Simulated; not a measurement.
# What PBE and PBE0 cost for TaSe2

TaSe2 has 3 atoms, and is taken here with a charge of −1 and with spin multiplicity 1. A run at the PBE0-D4/def2-TZVPD level (157 basis functions) needed 11 s, on 4 threads of an Arm Neoverse V1, building on an earlier run.

Neighbour distances: Ta–Se 2.46 to 2.47 Å, Se–Se 2.36 Å. Single points, computed with an electronic-structure code. Settings: def2-TZVPD (157 functions); no search from other starts; core potential; started from an earlier run. Each run used 4 threads of an Arm Neoverse V1.
- PBE-D4: 3.7 s; energy −4859.43575 hartree
- r²SCAN-D4: 18 s; energy −4860.10674 hartree, HOMO–LUMO gap 0.14 eV
- PBE0-D4: 11 s; energy −4859.52950 hartree, HOMO–LUMO gap 1.43 eV

No ratio to PBE-D4 is drawn for r²SCAN-D4 or PBE0-D4, because of a start from an earlier run. The highest filled level lies above zero in at least one run, where the extra charge is then held only by the finite basis.

The PBE0-D4 run was launched with `dft run in.yaml --threads 4 --pin off --events-out ev --progress --plain --max-ram 3916MiB`.

Times are wall-clock times, each measured once on a shared host, where other jobs can slow it. The times of the program are those of a development build of December 2026. The results hold for the settings shown, and need not be converged.
